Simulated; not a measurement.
# CHFSnZn at 2 levels of theory: results, times and hardware

CHFSnZn has 5 atoms, and is taken here as neutral and with spin multiplicity 3, which need not be its ground state. A run at the r²SCAN-D4/def2-SVP level (90 basis functions) needed 7.8 s, on 1 thread of an Arm Neoverse V1.

Neighbour distances: Sn–F 2.14 Å, Sn–C 2.14 Å, Zn–C 2.32 Å, C–H 1.09 Å. Single points, run with an electronic-structure code. Settings: unrestricted. Each run used 1 thread of an Arm Neoverse V1.
- r²SCAN-D4 (def2-SVP, 90 functions; no search from other starts; core potential): 7.8 s; energy −2131.79806 hartree
- HF (STO-3G, 56 functions): 57 s; energy −7856.68675 hartree

No ratio is drawn from the two times, since the runs differ in settings. ⟨S²⟩ of the unrestricted determinant reaches 3.13, against 2.00 for a pure spin state.

The r²SCAN-D4/def2-SVP run was launched with `dft run input.yaml --threads 1 --pin off --max-ram 2610MiB --events-out events.jsonl --progress --plain --runs-dir runs`.

Times are wall-clock times, each measured once on a shared host, where other jobs can slow it. The program was a development build of December 2026, and later builds may differ in speed. Unless noted, its times include a search for a lower state from other starts. Results belong to these settings; their convergence is not shown here.
